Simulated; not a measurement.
# What MP2 and CCSD(T) cost for C4H5F3Si

C4H5F3Si (SMILES F[Si](F)(F)C1=CCC1) has 13 atoms, and is taken here as neutral and with spin multiplicity 3, which need not be its ground state. A run at the CCSD(T)/def2-SVP level (141 basis functions) needed 2.3 min, on 4 threads of an Arm Neoverse V2. Every run below took under five minutes.

Neighbour distances: Si–F 1.61 Å, Si–C 1.81 Å, C–C 1.50 to 1.56 Å, C–H 1.10 Å. Single points, run with an electronic-structure code. Settings: unrestricted. Each run used 4 threads of an Arm Neoverse V2.

| Method | Basis | Energy (hartree) | Correlation energy (hartree) | Wall time | Notes |
| --- | --- | --- | --- | --- | --- |
| MP2 | def2-TZVPP (329 functions) | −743.38963 | −1.45710 | 17 s | 12 frozen orbitals |
| CCSD(T) | def2-SVP (141 functions) | −742.47153 | −1.21306 | 2.3 min | 12 frozen orbitals |

No cost ratio is given, since the runs differ in settings.

The CCSD(T)/def2-SVP run was launched with `dft run input.yaml --threads 4 --pin off --max-ram 7830MiB --events-out events.jsonl --progress --plain --runs-dir runs`.

Each time is the wall time of a single run on a shared host, where other jobs can slow it. The times of the program are those of a development build of December 2026. Unless noted, its times include a search for a lower state from other starts. Results belong to these settings; their convergence is not shown here.
